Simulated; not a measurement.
# C4H5N3S: results and run times by method

C4H5N3S (SMILES CSc1cnncn1) has 13 atoms, and is taken here as neutral and with spin multiplicity 1. A run at the r²SCAN-D4/def2-SVP level (141 basis functions) finished in 1.8 s, on 4 threads of an Arm Neoverse V2.

Neighbour distances include: C–S 1.74 to 1.81 Å, N–N 1.31 Å, C–N 1.31 to 1.33 Å, C–C 1.41 Å. Single points, run with an electronic-structure code. Each run used 4 threads of an Arm Neoverse V2.
- r²SCAN-D4 (def2-SVP, 141 functions; no search from other starts): 1.8 s; energy −717.26810 hartree
- HF (STO-3G, 49 functions): 0.18 s; energy −706.87158 hartree

No ratio is drawn from the two times, since the runs differ in settings.

The r²SCAN-D4/def2-SVP run was launched with `dft run input.yaml --threads 4 --pin off --max-ram 7830MiB --events-out events.jsonl --progress --plain --runs-dir runs`.

Times are wall-clock times, each measured once on a shared host, where other jobs can slow it. The program was a development build of December 2026, and later builds may differ in speed. Unless noted, its times include a search for a lower state from other starts. The results hold for the settings shown, and need not be converged.
